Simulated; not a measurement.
# MgTiN2: results and run times by method

The system is a crystal of composition MgTiN2. A run at the HSE06 level (4 atoms, 6×6×4 k mesh) needed 26 s, on 2 threads of an Arm Neoverse V1. Every run below took under a minute.

Cell: 4 atoms, space group P4/mmm, edges of 3.033, 3.033 and 4.169 Å, angles of 90°, 9.59 Å³ per atom. Single points with forces and stress, computed with an electronic-structure code. Settings: no spin polarisation.

| Method | Basis | k mesh | Gap (eV) | Pressure (GPa) | Wall time | Hardware | Notes |
| --- | --- | --- | --- | --- | --- | --- | --- |
| PBE | PAW, 420 eV | 6×6×4 | none | 3.9 | 0.76 s | 4 threads, Arm Neoverse V1 | also fields on a grid |
| r²SCAN | PAW, 500 eV | 8×8×6 | none | 0.0 | 5.7 s | 2 threads, Arm Neoverse V1 | also bands on a path |
| HSE06 | PAW, 420 eV | 6×6×4 | none | −3.0 | 26 s | 2 threads, Arm Neoverse V1 | also fields on a grid |

No ratio to PBE is drawn for r²SCAN or HSE06, since the runs differ in hardware or settings.

Starting cell: 4 atoms, space group P4/mmm, edges of 3.048, 3.048 and 4.199 Å, angles of 90°, 9.75 Å³ per atom. Relaxation of cell and atoms, computed with an electronic-structure code. Settings: plane waves to 500 eV with PAW; an 8×8×6 k mesh; no spin polarisation. r²SCAN took 16 s on 2 threads of an Arm Neoverse V1. Result: relaxed volume 9.59 Å³/atom, no gap.

The HSE06 run was launched with `dft run input.yaml --threads 2 --pin off --max-ram 2211MiB --backend cpu --events-out ev --progress --plain --runs-dir out`.

Each time is the wall time of a single run on a shared host, where other jobs can slow it. The times of the program are those of a development build of December 2026. Results belong to these settings; their convergence is not shown here.
